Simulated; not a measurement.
# CH5NNa: results and run times by method

CH5NNa has 8 atoms, and is taken here with a charge of +1 and with spin multiplicity 1. A run at the CCSD(T)/def2-TZVPP level (164 basis functions) finished in 4.4 s, on 2 threads of an AMD EPYC 9R45 (Zen 5). Every run below took under ten seconds.

Neighbour distances include: Na–C 2.57 Å, C–N 1.43 Å, Na–H 2.39 to 2.43 Å, N–H 1.01 Å. Single points, computed with an electronic-structure code. Settings: def2-TZVPP (164 functions). Each one ran with 2 threads of an AMD EPYC 9R45 (Zen 5).
- PBE-D4: 0.60 s; energy −257.74582 hartree
- r²SCAN-D4: 1.0 s; energy −257.90282 hartree
- B3LYP-D4: 0.75 s; energy −258.01149 hartree
- PBE0-D4: 0.75 s; energy −257.77452 hartree, HOMO–LUMO gap 4.97 eV
- ωB97M-V: 2.3 s; energy −257.91962 hartree
- CCSD(T) (3 frozen orbitals): 4.4 s; energy −257.54543 hartree, correlation energy −0.61100 hartree

At the same numerical settings on the same kind of machine, ωB97M-V took about 2.3 times as long as r²SCAN-D4, and CCSD(T) about 4.4 times. No ratio to r²SCAN-D4 is drawn for B3LYP-D4 or PBE0-D4, because of a very short run.

The CCSD(T) run was launched with `dft run in.yaml --threads 2 --pin off --events-out ev --progress --plain --max-ram 4352MiB`.

Times are wall-clock times, each measured once on a shared host, where other jobs can slow it. The times of the program are those of a development build of December 2026. Unless noted, its times include a search for a lower state from other starts. The results hold for the settings shown, and need not be converged.
